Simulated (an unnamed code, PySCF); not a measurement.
# What r²SCAN and CCSD(T) cost for C4H7BF2

C4H7BF2 (SMILES CC=CCB(F)F) has 14 atoms, and is taken here as neutral and with spin multiplicity 1. A run at the CCSD(T)/def2-SVP level (133 basis functions) needed 23 s in the unnamed code, on 4 threads of an Arm Neoverse V1.

Neighbour distances: B–F 1.32 to 1.33 Å, C–C 1.34 to 1.50 Å, B–C 1.57 Å, C–H 1.10 to 1.11 Å. Single points, computed with the unnamed code. Each one ran with 4 threads of an Arm Neoverse V1.
- MP2 (def2-TZVPP, 315 functions; 7 frozen orbitals): 6.6 s; energy −380.64503 hartree, correlation energy −1.25536 hartree
- CCSD(T) (def2-SVP, 133 functions; 7 frozen orbitals): 23 s; energy −380.02091 hartree, correlation energy −1.07890 hartree

No ratio is drawn from the two times, since the runs differ in settings.

Another geometry was used too. Neighbour distances: B–F 1.32 Å, C–C 1.34 to 1.50 Å, B–C 1.56 Å, C–H 1.10 Å. NMR calculation, computed with PySCF 2.14.0 (with in-house routines). Settings: pcSseg-1 (154 functions); density fitting; PBE0. Result: mean C shielding 106.9 ppm, mean H shielding 28.40 ppm, HOMO–LUMO gap 6.98 eV.

Another geometry was used too. Neighbour distances: B–F 1.32 Å, C–C 1.32 to 1.51 Å, B–C 1.58 Å, C–H 1.08 to 1.09 Å. Single point, computed with the unnamed code. Settings: def2-SVP (133 functions); no search from other starts. r²SCAN-D4 took 1.6 s on 4 threads of an Arm Neoverse V1. Result: energy −380.80099 hartree.

The CCSD(T)/def2-SVP run was launched with `dft run input.yaml --threads 4 --pin off --max-ram 7830MiB --events-out events.jsonl --progress --plain --runs-dir runs`.

Each time is the wall time of a single run on a host shared with other jobs, which makes it rough. The unnamed code was a development build of December 2026, and later builds may differ in speed. Unless noted, its times include a search for a lower state from other starts. Results belong to these settings; their convergence is not shown here.
